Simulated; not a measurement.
# The cost of calculations on C3H5AlO

C3H5AlO (SMILES O=CC=[CH][AlH2]) has 10 atoms, and is taken here as neutral and with spin multiplicity 1. A run at the CCSD(T)/def2-TZVPP level (236 basis functions) took 6.6 min, on 2 threads of an AMD EPYC 7B13 (Zen 3). Every run below took under ten minutes.

Neighbour distances include: Al–C 1.95 Å, C–O 1.20 Å, C–C 1.34 to 1.49 Å, Al–H 1.58 to 1.59 Å. Single points, computed with an electronic-structure code. Hardware for each run: 2 threads of an AMD EPYC 7B13 (Zen 3).

| Method | Basis | Energy (hartree) | Correlation energy (hartree) | HOMO–LUMO gap (eV) | Dipole (D) | Wall time | Notes |
| --- | --- | --- | --- | --- | --- | --- | --- |
| LDA | def2-TZVPP (236 functions) | −432.31457 | – | 2.28 | – | 3.1 s |  |
| BLYP-D4 | def2-TZVPP (236 functions) | −434.97048 | – | 2.45 | – | 4.0 s |  |
| B97M-V | def2-TZVPP (236 functions) | −434.93850 | – | 3.02 | – | 11 s |  |
| r²SCAN-D4 | def2-TZVPP (236 functions) | −434.87168 | – | 2.82 | 2.05 | 7.5 s | also forces |
| HSE06-D4 | def2-TZVPP (236 functions) | −434.65413 | – | 4.07 | – | 4.0 s |  |
| PBE0-D4 | def2-TZVPP (236 functions) | −434.67081 | – | 4.85 | – | 4.2 s |  |
| ωB97X-V | def2-TZVPP (236 functions) | −434.90701 | – | 9.40 | – | 9.0 s |  |
| PBE-QIDH | def2-TZVPP (236 functions) | −434.54422 | – | – | – | 8.5 s | 9 frozen orbitals |
| MP2 | def2-QZVPP (448 functions) | −434.18245 | −0.83289 | – | – | 31 s | 9 frozen orbitals |
| RPA@PBE | def2-TZVPP (236 functions) | −434.56292 | −1.28614 | – | – | 7.0 s | 9 frozen orbitals |
| CCSD(T) | def2-TZVPP (236 functions) | −434.18368 | −0.84965 | – | – | 6.6 min | 9 frozen orbitals |

On like hardware and at like settings, PBE-QIDH/def2-TZVPP took about 2.8 times as long as LDA/def2-TZVPP, RPA@PBE/def2-TZVPP about 2.3 times and CCSD(T)/def2-TZVPP about 130 times. No ratio to LDA/def2-TZVPP is drawn for r²SCAN-D4/def2-TZVPP or MP2/def2-QZVPP, since the runs differ in settings.

The CCSD(T)/def2-TZVPP run was launched with `dft run in.yaml --threads 2 --pin off --events-out ev --progress --plain --max-ram 4352MiB`.

Times are wall-clock times, each measured once on a host shared with other jobs, which makes it rough. The times of the program are those of a development build of December 2026. Unless noted, its times include a search for a lower state from other starts. Results belong to these settings; their convergence is not shown here.
